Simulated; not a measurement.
# What r²SCAN and CCSD(T) cost for Si2NH7F

Si2NH7F (SMILES F[SiH2][NH2+][SiH3]) has 11 atoms, and is taken here with a charge of +1 and with spin multiplicity 1. A run at the CCSD(T)/def2-SVP level (99 basis functions) needed 3.3 s, on 2 threads of an Intel Xeon 6975P-C (Granite Rapids).

Neighbour distances: Si–F 1.60 Å, Si–N 1.87 to 1.90 Å, Si–H 1.47 to 1.48 Å, N–H 1.03 Å. Single points, run with an electronic-structure code. Each run used 2 threads of an Intel Xeon 6975P-C (Granite Rapids).
- PBE0 (def2-TZVPD, 226 functions; also forces): 4.2 s; energy −737.30615 hartree, HOMO–LUMO gap 9.34 eV
- MP2 (def2-TZVPP, 244 functions; 12 frozen orbitals): 2.8 s; energy −736.50458 hartree, correlation energy −0.70843 hartree
- CCSD(T) (def2-SVP, 99 functions; 12 frozen orbitals): 3.3 s; energy −736.00289 hartree, correlation energy −0.61836 hartree

No ratio to PBE0/def2-TZVPD is drawn for MP2/def2-TZVPP or CCSD(T)/def2-SVP, since the runs differ in settings.

Another geometry was used too. Neighbour distances: Si–F 1.59 Å, Si–N 1.87 to 1.89 Å, Si–H 1.44 to 1.46 Å, N–H 1.02 Å. Single point, run with an electronic-structure code. Settings: def2-SVP (99 functions); no search from other starts. r²SCAN-D4 took 1.1 s on 2 threads of an Intel Xeon 6975P-C (Granite Rapids). Result: energy −737.18104 hartree, HOMO–LUMO gap 8.00 eV.

The CCSD(T)/def2-SVP run was launched with `dft run input.yaml --threads 2 --pin off --max-ram 4350MiB --events-out events.jsonl --progress --plain --runs-dir runs`.

Each time is the wall time of a single run on a host shared with other jobs, which makes it rough. The times of the program are those of a development build of December 2026. Unless noted, its times include a search for a lower state from other starts. Results belong to these settings; their convergence is not shown here.
